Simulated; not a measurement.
# How long does HSE06 take for Ga16CN15H?

The system is a supercell of composition Ga16CN15H with a charge of −1 per cell. A run at the HSE06 level (33 atoms, 1×1×1 shifted k mesh) took 91 s, on 8 threads of an AMD EPYC 7R43 (Zen 3), building on an earlier run. Every run below took under five minutes.

Cell: 33 atoms, edges of 6.437, 6.437 and 10.487 Å, angles of 90°, 90° and 120°, 11.40 Å³ per atom. Single points with forces, run with an electronic-structure code. Settings: a 1×1×1 shifted k mesh; spin-polarised; total moment held. Hardware for each run: 8 threads of an AMD EPYC 7R43 (Zen 3).

| Method | Basis | Gap (eV) | Largest force (eV/Å) | Net moment (μB) | Wall time | Notes |
| --- | --- | --- | --- | --- | --- | --- |
| PBE | PAW (an earlier set), 550 eV | 0.12 | 0.013 | 1.00 | 7.4 s |  |
| r²SCAN | PAW (an earlier set), 500 eV | 0.17 | 0.268 | 1.00 | 13 s |  |
| HSE06 | PAW (an earlier set), 420 eV | 0.59 | 0.182 | 1.00 | 91 s | started from an earlier run; also populations, field gradients and analysis of states |

No ratio to PBE is drawn for r²SCAN or HSE06, since the runs differ in settings. At one k point in this cell, the results of HSE06 may be off.

The HSE06 run was launched with `dft run input.yaml --threads 8 --pin off --max-ram 19783MiB --backend cpu --events-out ev --progress --plain --runs-dir out`.

Each time is the wall time of a single run on a shared host, where other jobs can slow it. The times of the program are those of a development build of December 2026. With spin, its times can include a search for a lower state. Gaps lie between the cell's highest filled and lowest empty level on the k mesh. The 1×1×1 mesh is coarse, and a denser one would cost more. The results hold for the settings shown, and need not be converged.
